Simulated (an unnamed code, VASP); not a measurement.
# The cost of calculations on C

The system is a periodic cell of composition C. A run at the G₀W₀@PBE level (2 atoms, 8×8×4 k mesh) needed 18 s in the unnamed code, on one NVIDIA H100 GPU and 2 threads of an AMD EPYC 7R13 (Zen 3).

Cell: 2 atoms, edges of 2.456, 2.456 and 3.765 Å, angles of 108.5°, 108.5° and 60°, 9.15 Å³ per atom. Single points, run with the unnamed code. Settings: no spin polarisation.

| Method | Basis | k mesh | Gap (eV) | Pressure (GPa) | Largest force (eV/Å) | Wall time | Hardware | Notes |
| --- | --- | --- | --- | --- | --- | --- | --- | --- |
| PBE | PAW with unfrozen cores, 600 eV | 8×8×4 | 1.68 | 3.7 | 0.005 | 12 s | 1 thread, Intel Xeon at 2.5 GHz (Skylake/Cascade Lake) | also forces and stress |
| r²SCAN | PAW, 500 eV | 7×7×4 | 2.45 | −0.2 | 0.014 | 0.52 s | 2 threads, Intel Xeon Platinum 8488C (Sapphire Rapids) | also forces and stress |
| HF | PAW, 420 eV | 7×7×4 | 6.74 | −4.3 | 0.018 | 68 s | 2 threads, Arm Neoverse V1 | also forces, stress and bands on a path |
| B3LYP | PAW, 420 eV | 7×7×4 | 3.19 | 0.5 | 0.006 | 95 s | 2 threads, Intel Xeon Platinum 8259CL (Cascade Lake) | also forces, stress and bands on a path |
| HSE06 | PAW, 420 eV | 8×8×4 | 2.07 | −1.9 | 0.007 | 6.9 s | 1 × NVIDIA H100 + 2 threads, AMD EPYC 7R13 (Zen 3) | also forces and stress |
| PBE0 | PAW, 420 eV | 8×8×4 | 2.63 | −2.0 | 0.008 | 16 s | 1 × NVIDIA H100 + 2 threads, AMD EPYC 7R13 (Zen 3) | also forces, stress and fields on a grid |
| PBE0 | PAW, 420 eV | 8×8×6 | 2.60 | −2.0 | 0.009 | 14 s | 1 × NVIDIA H100 + 2 threads, AMD EPYC 7R13 (Zen 3) | also forces, stress, bands on a path and fields on a grid |
| G₀W₀@HSE06 | PAW, 420 eV | 8×8×4 | 2.30 | – | – | 27 s | 1 × NVIDIA H100 + 2 threads, AMD EPYC 7R13 (Zen 3) | 54 empty bands; screening to 120 eV; contour deformation |
| G₀W₀@PBE | PAW, 420 eV | 8×8×4 | 2.13 | – | – | 18 s | 1 × NVIDIA H100 + 2 threads, AMD EPYC 7R13 (Zen 3) | 135 empty bands; screening to 220 eV; contour deformation |
| G₀W₀@PBEsol | PAW, 420 eV | 8×8×4 | 2.13 | – | – | 96 s | 1 × NVIDIA H100 + 2 threads, AMD EPYC 7R13 (Zen 3) | 135 empty bands; screening to 220 eV; contour deformation |

No ratio to PBE is drawn for the higher levels, since the runs differ in hardware and settings. The 2.30 eV of G₀W₀@HSE06 is a quasiparticle gap; its starting point has 2.07 eV.

The starting cell is the same as above. Relaxations of cell and atoms, run with VASP 6.6.1. Settings: plane waves to 600 eV with PAW (C); no spin polarisation. Each run used 1 MPI rank on an Intel Xeon 6975P-C (Granite Rapids).

| Method | k mesh | Relaxed volume (Å³/atom) |
| --- | --- | --- |
| LDA | 16×16×9 | 8.76 |
| r²SCAN-D4 | 16×16×9 | 8.74 |
| PBE0 | 7×7×4 | 10.05 |

Each step of the PBE0 (VASP) run was launched with `mpirun -np 1 vasp_std > vasp.out`.

Each time is the wall time of a single run on a shared host, where other jobs can slow it. Other jobs may have used the GPU too. The times of the unnamed code are those of a development build of December 2026. Gaps are read on the k mesh, which can miss the band edges. Results belong to these settings; their convergence is not shown here.
